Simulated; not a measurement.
# What HF and r²SCAN cost for CH5BeFSi

CH5BeFSi (SMILES [BeH2-][Si+](C)F) has 9 atoms, and is taken here as neutral and with spin multiplicity 1. A run at the r²SCAN-D4/def2-SVP level (80 basis functions) needed 2.4 s, on 1 thread of an Arm Neoverse V1. Every run below took under ten seconds.

Neighbour distances include: Si–F 1.61 Å, Si–C 1.91 Å, Be–Si 2.19 Å, C–H 1.09 Å. Single points, run with an electronic-structure code. Hardware for each run: 1 thread of an Arm Neoverse V1.
- r²SCAN-D4 (def2-SVP, 80 functions; no search from other starts): 2.4 s; energy −444.83933 hartree
- HF (STO-3G, 29 functions): 0.16 s; energy −438.36336 hartree

No cost ratio is given, since the runs differ in settings.

The r²SCAN-D4/def2-SVP run was launched with `dft run input.yaml --threads 1 --pin off --max-ram 2610MiB --events-out events.jsonl --progress --plain --runs-dir runs`.

Each time is the wall time of a single run on a host shared with other jobs, which makes it rough. The times of the program are those of a development build of December 2026. Unless noted, its times include a search for a lower state from other starts. Results belong to these settings; their convergence is not shown here.
